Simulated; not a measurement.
# How long does BHLYP take for HfPH4OCl2F?

HfPH4OCl2F has 10 atoms, and is taken here as neutral and with spin multiplicity 1. A geometry optimisation at the BHLYP-D4/def2-SVP level (134 basis functions) finished in 64 s, on 4 threads of an Arm Neoverse V1.

Neighbour distances at the start include: Hf–Cl 2.34 to 2.36 Å, Hf–F 1.90 Å, Hf–O 2.00 Å, P–H 1.42 Å. No bond of normal length joins HfHOCl2F and PH3, which come within 2.22 Å. Geometry optimisation, run with an electronic-structure code. Settings: def2-SVP (134 functions); core potential. BHLYP-D4 took 64 s on 4 threads of an Arm Neoverse V1. Result: energy −1486.84715 hartree, dipole 2.75 D.

Neighbour distances at the start include: Hf–Cl 2.39 to 2.48 Å, Hf–F 1.90 Å, Hf–O 1.90 Å, P–H 1.41 to 1.42 Å. No bond of normal length joins HfHOCl2F and PH3, which come within 2.58 Å. Geometry optimisation, computed with an electronic-structure code. Settings: def2-SVP (134 functions); core potential. HF took 41 s on 2 threads of an AMD EPYC 7R43 (Zen 3). Result: energy −1483.62519 hartree, dipole 2.88 D.

The BHLYP-D4 run was launched with `dft run input.yaml --threads 4 --pin off --max-ram 5120MiB --backend cpu --events-out ev --progress --plain --runs-dir out`.

Each time is the wall time of a single run on a host shared with other jobs, which makes it rough. The times of the program are those of a development build of December 2026. Unless noted, its times include a search for a lower state from other starts. The results hold for the settings shown, and need not be converged.
